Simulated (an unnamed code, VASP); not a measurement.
# Timings for RbAu: PBE, HSE06 and more

The system is a crystal of composition RbAu. A run at the HSE06 level (2 atoms, 4×4×4 k mesh) took 7.2 s in the unnamed code, on one NVIDIA H100 GPU and 2 threads of an AMD EPYC 7R13 (Zen 3). Every run below took under ten minutes.

Cell: 2 atoms, space group Pm-3m, edges of 4.098 Å, angles of 90°, 34.41 Å³ per atom. Single points with forces and stress, run with the unnamed code. Settings: no spin polarisation.

| Method | Basis | k mesh | Gap (eV) | Pressure (GPa) | Wall time | Hardware | Notes |
| --- | --- | --- | --- | --- | --- | --- | --- |
| PBE | PAW with unfrozen cores, 240 eV | 6×6×6 | 0.23 | 1.0 | 5.7 s | 1 thread, Intel Xeon at 2.7 GHz | also fields on a grid |
| r²SCAN | PAW, 500 eV | 6×6×6 | 0.53 | 0.0 | 11 s | 1 thread, Arm Neoverse V2 | also analysis of states |
| HSE06 | PAW, 420 eV | 4×4×4 | 0.33 | 1.2 | 7.2 s | 1 × NVIDIA H100 + 2 threads, AMD EPYC 7R13 (Zen 3) |  |
| HSE06 | PAW with unfrozen cores, 270 eV | 6×6×6 | 0.31 | 1.1 | 6.6 min | 1 thread, Intel Xeon at 2.7 GHz |  |
| PBE0 | PAW with unfrozen cores, 270 eV | 6×6×6 | 0.86 | 1.0 | 6.3 min | 1 thread, Intel Xeon at 2.7 GHz |  |

No ratio to PBE is drawn for the higher levels, since the runs differ in hardware or settings.

The starting cell is the same as above. Relaxations of cell and atoms, computed with VASP 6.6.1. Settings: no spin polarisation.

| Method | Basis | k mesh | Relaxed volume (Å³/atom) | Gap (eV) | Hardware | Notes |
| --- | --- | --- | --- | --- | --- | --- |
| LDA | PAW (Au, Rb_sv), 500 eV | 7×7×7 | 29.80 | 0.95 | 1 MPI rank, AMD EPYC 9R14 (Zen 4) |  |
| HSE06 | PAW (Au, Rb_sv), 600 eV | 4×4×4 | 37.62 | 0.59 | 4 MPI ranks, Intel Xeon Platinum 8259CL (Cascade Lake) | PRECFOCK = Fast |

Starting cell: 2 atoms, space group Pm-3m, edges of 4.198 Å, angles of 90°, 36.99 Å³ per atom. Relaxations of cell and atoms, run with the unnamed code. Further output: fields on a grid. Settings: a 6×6×6 k mesh; no spin polarisation. Each run used 2 threads of an Intel Xeon Platinum 8488C (Sapphire Rapids).

| Method | Basis | Relaxed volume (Å³/atom) | Gap (eV) | Wall time |
| --- | --- | --- | --- | --- |
| LDA | PAW, 420 eV | 29.72 | none | 3.6 s |
| r²SCAN | PAW, 500 eV | 34.45 | 0.54 | 7.8 s |

No ratio is drawn from the two times, since the runs differ in settings.

The r²SCAN (relaxation) run was launched with `dft run input.yaml --threads 2 --pin off --max-ram 2211MiB --backend cpu --events-out ev --progress --plain --runs-dir out`.

Times are wall-clock times, each measured once on a shared host, where other jobs can slow it. Other jobs may have used the GPU too. The times of the unnamed code are those of a development build of December 2026. Gaps are read on the k mesh, which can miss the band edges. The results hold for the settings shown, and need not be converged.
